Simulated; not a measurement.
# Timings for C5H5NO2S: r²SCAN, CCSD(T) and more

C5H5NO2S (SMILES Nc1cc(=O)c(O)cs1) has 14 atoms, and is taken here as neutral and with spin multiplicity 1. A run at the CCSD(T)/def2-SVP level (155 basis functions) needed 57 s, on 4 threads of an Arm Neoverse V1. Every run below took under a minute.

Neighbour distances include: C–S 1.75 Å, C–O 1.24 to 1.34 Å, C–N 1.37 Å, C–C 1.35 to 1.49 Å. Single points, computed with an electronic-structure code. Each run used 4 threads of an Arm Neoverse V1.

| Method | Basis | Energy (hartree) | Correlation energy (hartree) | Wall time | Notes |
| --- | --- | --- | --- | --- | --- |
| MP2 | def2-TZVPP (360 functions) | −795.73109 | −1.62786 | 16 s | 13 frozen orbitals |
| CCSD(T) | def2-SVP (155 functions) | −794.90161 | −1.40231 | 57 s | 13 frozen orbitals |

No cost ratio is given, since the runs differ in settings.

Another geometry was used too. Neighbour distances include: C–S 1.73 to 1.74 Å, C–O 1.24 to 1.34 Å, C–N 1.36 Å, C–C 1.34 to 1.48 Å. Single point, computed with an electronic-structure code. Settings: def2-SVP (155 functions); no search from other starts. r²SCAN-D4 took 2.3 s on 4 threads of an Arm Neoverse V1. Result: energy −796.27443 hartree.

The CCSD(T)/def2-SVP run was launched with `dft run input.yaml --threads 4 --pin off --max-ram 7830MiB --events-out events.jsonl --progress --plain --runs-dir runs`.

Times are wall-clock times, each measured once on a shared host, where other jobs can slow it. The times of the program are those of a development build of December 2026. Unless noted, its times include a search for a lower state from other starts. The results hold for the settings shown, and need not be converged.
